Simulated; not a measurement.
Timings for BeCdS4: PBE and r²SCAN

The system is a crystal of composition BeCdS4. A run at the r²SCAN level (6 atoms, 8×8×8 k mesh) needed 59 s, on 1 thread of an Arm Neoverse V2. Every run below took under five minutes.

Cell: 6 atoms, space group I222, edges of 5.847 Å, angles of 138.1°, 109.1° and 85.9°, 20.25 Å³ per atom. Single points with forces and stress, computed with an electronic-structure code. Settings: an 8×8×8 k mesh; no spin polarisation. Hardware for each run: 1 thread of an Arm Neoverse V2.

Method  Basis        Gap (eV)  Pressure (GPa)  Largest force (eV/Å)  Wall time  Notes
PBE     PAW, 420 eV  1.31      0.0             0.003                 4.0 min    also bands on a path, DOS, Bader charges, populations and fields on a grid
r²SCAN  PAW, 500 eV  1.62      −1.1            0.192                 59 s

No ratio is drawn from the two times, since the runs differ in settings.

The r²SCAN run was launched with:
    dft run input.yaml --threads 1 --pin off --max-ram 2560MiB --backend cpu --events-out ev --progress --plain --runs-dir out

Each time is the wall time of a single run on a shared host, where other jobs can slow it. The program was a development build of December 2026, and later builds may differ in speed. Gaps are read on the k mesh, which can miss the band edges. Results belong to these settings; their convergence is not shown here.
